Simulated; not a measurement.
# What MP2 and CCSD(T) cost for GeI3F

GeI3F has 5 atoms, and is taken here as neutral and with spin multiplicity 3, which need not be its ground state. A run at the CCSD(T)/def2-SVP level (124 basis functions) took 4.9 min, on 2 threads of an Arm Neoverse V1. Every run below took under ten minutes.

Neighbour distances: I–I 3.28 Å, Ge–I 2.59 to 2.93 Å, Ge–F 1.74 Å. Single points, run with an electronic-structure code. Settings: unrestricted; core potential. Each run used 2 threads of an Arm Neoverse V1.
- MP2 (def2-TZVPP, 229 functions; 22 frozen orbitals): 63 s; energy −3066.87491 hartree, correlation energy −1.96095 hartree
- CCSD(T) (def2-SVP, 124 functions; 22 frozen orbitals): 4.9 min; energy −3065.27238 hartree, correlation energy −0.78573 hartree

No ratio is drawn from the two times, since the runs differ in settings.

The CCSD(T)/def2-SVP run was launched with `dft run input.yaml --threads 2 --pin off --max-ram 5220MiB --events-out events.jsonl --progress --plain --runs-dir runs`.

Times are wall-clock times, each measured once on a shared host, where other jobs can slow it. The program was a development build of December 2026, and later builds may differ in speed. Unless noted, its times include a search for a lower state from other starts. Results belong to these settings; their convergence is not shown here.
